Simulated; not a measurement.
# The cost of calculations on Sn3H5

Sn3H5 has 8 atoms, and is taken here with a charge of +1 and with spin multiplicity 1. A run at the PBE0-D4/def2-TZVP level (180 basis functions) needed 2.6 s, on 4 threads of an Arm Neoverse V1.

Neighbour distances: Sn–Sn 2.92 to 3.44 Å, Sn–H 1.74 to 1.98 Å. Single points, run with an electronic-structure code. Settings: def2-TZVP (180 functions); no search from other starts; core potential. Each one ran with 4 threads of an Arm Neoverse V1.
- PBE-D4 (started from an earlier run): 1.9 s; energy −645.60834 hartree, HOMO–LUMO gap 0.89 eV
- r²SCAN-D4 (started from an earlier run): 3.9 s; energy −645.84880 hartree, HOMO–LUMO gap 1.04 eV
- PBE0-D4: 2.6 s; energy −645.62761 hartree, HOMO–LUMO gap 2.16 eV

No ratio to PBE-D4 is drawn for r²SCAN-D4 or PBE0-D4, because of different settings or a start from an earlier run.

The PBE0-D4 run was launched with `dft run in.yaml --threads 4 --pin off --events-out ev --progress --plain --max-ram 4787MiB`.

Each time is the wall time of a single run on a shared host, where other jobs can slow it. The times of the program are those of a development build of December 2026. Results belong to these settings; their convergence is not shown here.
